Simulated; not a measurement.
# HfCoSi at 3 levels of theory: results, times and hardware

The system is a crystal of composition HfCoSi. A run at the r²SCAN level (12 atoms, 6×10×6 k mesh) needed 1.9 min, on 4 threads of an Intel Xeon Platinum 8488C (Sapphire Rapids). Every run below took under five minutes.

Cell: 12 atoms, space group Pnma, edges of 6.396, 3.831 and 7.099 Å, angles of 90°, 14.49 Å³ per atom. Single points with forces, stress, bands on a path, DOS, populations and fields on a grid, computed with an electronic-structure code. Settings: a 6×10×6 k mesh; no spin polarisation. Each one ran with 4 threads of an Intel Xeon Platinum 8488C (Sapphire Rapids).
- LDA (plane waves to 420 eV with PAW): 75 s; no gap, pressure −10.8 GPa, largest force 0.180 eV/Å
- PBE (plane waves to 420 eV with PAW): 76 s; no gap, pressure 0.0 GPa, largest force 0.007 eV/Å
- r²SCAN (plane waves to 500 eV with PAW): 1.9 min; no gap, pressure −3.9 GPa, largest force 0.135 eV/Å

No ratio to PBE is drawn for r²SCAN, since the runs differ in settings.

The r²SCAN run was launched with `dft run input.yaml --threads 4 --pin off --max-ram 8192MiB --backend cpu --events-out ev --progress --plain --runs-dir out`.

Times are wall-clock times, each measured once on a host shared with other jobs, which makes it rough. The program was a development build of December 2026, and later builds may differ in speed. The results hold for the settings shown, and need not be converged.
